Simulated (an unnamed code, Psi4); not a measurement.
VH2O3Cl: results and run times by method

VH2O3Cl (SMILES [O]=[V]([OH])([OH])[Cl]) has 7 atoms, and is taken here as neutral and with spin multiplicity 1. A run at the CCSD(T)/def2-TZVPP level (227 basis functions) finished in 4.0 min in the unnamed code, on 4 threads of an Arm Neoverse V1.

Neighbour distances: V–Cl 2.16 Å, V–O 1.55 to 1.75 Å, O–H 0.96 Å. Single points, run with the unnamed code. Each run used 4 threads of an Arm Neoverse V1.

Method     Basis                       Energy (hartree)  Correlation energy (hartree)  HOMO–LUMO gap (eV)  Dipole (D)  Wall time  Notes
LDA        def2-TZVPP (227 functions)  −1626.21965       –                             3.73                –           2.1 s
revPBE-D4  def2-TZVPP (227 functions)  −1631.19037       –                             3.82                –           2.8 s
B97M-V     def2-TZVPP (227 functions)  −1630.98229       –                             4.22                –           9.5 s
r²SCAN-D4  def2-TZVPP (227 functions)  −1631.25876       –                             4.15                2.29        6.0 s      also forces
HSE06-D4   def2-TZVPP (227 functions)  −1630.75916       –                             5.30                –           4.0 s
PBE0-D4    def2-TZVPP (227 functions)  −1630.78437       –                             6.08                –           3.7 s
ωB97X-V    def2-TZVPP (227 functions)  −1631.08916       –                             10.68               –           10 s
B2PLYP     def2-TZVPP (227 functions)  −1630.98554       –                             –                   –           10 s       13 frozen orbitals
MP2        def2-QZVPP (394 functions)  −1630.02246       −1.68979                      –                   –           22 s       13 frozen orbitals
RPA@PBE    def2-TZVPP (227 functions)  −1630.42637       −2.25472                      –                   –           9.0 s      13 frozen orbitals
CCSD(T)    def2-TZVPP (227 functions)  −1629.88104       −1.58884                      –                   –           4.0 min    13 frozen orbitals

With matching settings and hardware, B2PLYP/def2-TZVPP took about 4.8 times as long as LDA/def2-TZVPP, RPA@PBE/def2-TZVPP about 4.3 times and CCSD(T)/def2-TZVPP about 120 times. No ratio to LDA/def2-TZVPP is drawn for r²SCAN-D4/def2-TZVPP or MP2/def2-QZVPP, since the runs differ in settings.

Neighbour distances: V–Cl 2.16 Å, V–O 1.55 to 1.75 Å, O–H 0.96 Å. Single points, computed with Psi4 1.11. Settings: density fitting. Each one ran with 2 threads of an AMD EPYC 7R43 (Zen 3).

Method     Basis                       Energy (hartree)  Correlation energy (hartree)  HOMO–LUMO gap (eV)  Dipole (D)  Notes
PBE-D4     def2-TZVPP (227 functions)  −1630.79790       –                             3.80                2.23
r²SCAN-D4  def2-TZVPP (227 functions)  −1631.25857       –                             4.15                2.29
ωB97M-V    def2-TZVPP (227 functions)  −1631.21784       –                             10.56               2.35
MP2        def2-QZVPP (394 functions)  −1630.02204       −1.68952                      –                   –           13 frozen orbitals; density fitting for correlation

No ratio to PBE-D4/def2-TZVPP is drawn for r²SCAN-D4/def2-TZVPP, ωB97M-V/def2-TZVPP or MP2/def2-QZVPP, since the runs differ in settings.

The CCSD(T)/def2-TZVPP run was launched with:
    dft run in.yaml --threads 4 --pin off --events-out ev --progress --plain --max-ram 10444MiB

Times are wall-clock times, each measured once on a host shared with other jobs, which makes it rough. The unnamed code was a development build of December 2026, and later builds may differ in speed. Unless noted, its times include a search for a lower state from other starts. The results hold for the settings shown, and need not be converged.
